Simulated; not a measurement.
# The cost of calculations on VAl6

VAl6 has 7 atoms, and is taken here with a charge of −1 and with spin multiplicity 1. A run at the MP2/def2-TZVPD level (306 basis functions) finished in 87 s, on 4 threads of an Arm Neoverse V1, building on an earlier run. Every run below took under five minutes.

Neighbour distances: V–Al 2.50 to 2.58 Å, Al–Al 2.58 to 2.78 Å. Single points, computed with an electronic-structure code. Settings: no search from other starts. Each one ran with 4 threads of an Arm Neoverse V1.

| Method | Basis | Energy (hartree) | Correlation energy (hartree) | HOMO–LUMO gap (eV) | Wall time | Notes |
| --- | --- | --- | --- | --- | --- | --- |
| PBE-D4 | def2-TZVPD (306 functions) | −2397.68972 | – | 0.15 | 11 s | started from an earlier run; also forces |
| revPBE-D4 | def2-TZVPD (306 functions) | −2398.30793 | – | 0.17 | 8.5 s | started from an earlier run |
| r²SCAN-D4 | def2-TZVPD (306 functions) | −2398.48141 | – | 0.41 | 20 s | started from an earlier run |
| HF | STO-3G (72 functions) | −2366.45210 | – | 6.03 | 1.4 s |  |
| CAM-B3LYP-D4 | def2-TZVPD (306 functions) | −2398.60462 | – | 3.74 | 94 s | started from an earlier run |
| PBE0-D4 | def2-TZVPD (306 functions) | −2397.76316 | – | 1.97 | 38 s | started from an earlier run |
| PBE-QIDH | def2-TZVPD (306 functions) | −2397.07280 | – | – | 40 s | 35 frozen orbitals; started from an earlier run |
| MP2 | def2-TZVPD (306 functions) | −2395.22981 | −1.01861 | – | 87 s | 35 frozen orbitals; started from an earlier run |

No ratio to PBE-D4/def2-TZVPD is drawn for the higher levels, since the runs differ in settings. The highest filled level lies above zero in at least one run, where the extra charge is then held only by the finite basis.

The MP2/def2-TZVPD run was launched with `dft run in.yaml --threads 4 --pin off --events-out ev --progress --plain --max-ram 4787MiB`.

Each time is the wall time of a single run on a shared host, where other jobs can slow it. The program was a development build of December 2026, and later builds may differ in speed. The results hold for the settings shown, and need not be converged.
